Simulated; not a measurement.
# How long does ωB97X-V take for C3H4F4O?

C3H4F4O (SMILES OC(F)(CF)C(F)F) has 12 atoms, and is taken here as neutral and with spin multiplicity 3, which need not be its ground state. A run at the ωB97X-V/cc-pVTZ level (296 basis functions) finished in 61 s, on 8 threads of an Arm Neoverse V1. Every run below took under five minutes.

Neighbour distances include: C–F 1.35 to 1.38 Å, C–O 1.36 Å, C–C 1.52 to 1.53 Å, O–H 0.97 Å. Single point with forces, run with an electronic-structure code. Settings: cc-pVTZ (296 functions); unrestricted. ωB97X-V took 61 s on 8 threads of an Arm Neoverse V1. Result: energy −591.02580 hartree, dipole 3.40 D.

Another geometry was used too. Neighbour distances include: C–F 1.23 to 1.47 Å, C–O 1.38 Å, C–C 1.43 to 1.62 Å, O–H 1.01 Å. The geometry need not be a minimum. Single point, run with an electronic-structure code. Settings: def2-SVP (132 functions); restricted open-shell. LC-ωPBE took 7.0 s on 8 threads of an Arm Neoverse V1. Result: energy −590.15217 hartree.

The ωB97X-V/cc-pVTZ run was launched with `dft run in.yaml --threads 8 --pin off --events-out ev --progress --plain --max-ram 18278MiB`.

Each time is the wall time of a single run on a host shared with other jobs, which makes it rough. The program was a development build of December 2026, and later builds may differ in speed. Unless noted, its times include a search for a lower state from other starts. The results hold for the settings shown, and need not be converged.
